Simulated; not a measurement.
# How long does r²SCAN take for Sr3SnF2?

The system is a crystal of composition Sr3SnF2. A run at the r²SCAN level (6 atoms, 6×6×8 k mesh) needed 45 s, on 1 thread of an Intel Xeon Platinum 8488C (Sapphire Rapids). Every run below took under five minutes.

Cell: 6 atoms, space group P-62m, edges of 7.187, 7.187 and 4.771 Å, angles of 90°, 90° and 120°, 35.58 Å³ per atom. Single points with forces and stress, run with an electronic-structure code. Settings: a 6×6×8 k mesh; no spin polarisation. Each run used 1 thread of an Intel Xeon Platinum 8488C (Sapphire Rapids).

| Method | Basis | Gap (eV) | Pressure (GPa) | Largest force (eV/Å) | Wall time | Notes |
| --- | --- | --- | --- | --- | --- | --- |
| PBE | PAW, 420 eV | none | 0.0 | 0.001 | 2.3 min | also bands on a path, DOS, Bader charges, populations and fields on a grid |
| r²SCAN | PAW, 500 eV | 0.02 | −0.5 | 0.058 | 45 s |  |

No cost ratio is given, since the runs differ in settings.

The r²SCAN run was launched with `dft run input.yaml --threads 1 --pin off --max-ram 2560MiB --backend cpu --events-out ev --progress --plain --runs-dir out`.

Each time is the wall time of a single run on a host shared with other jobs, which makes it rough. The program was a development build of December 2026, and later builds may differ in speed. Gaps are read on the k mesh, which can miss the band edges. The results hold for the settings shown, and need not be converged.
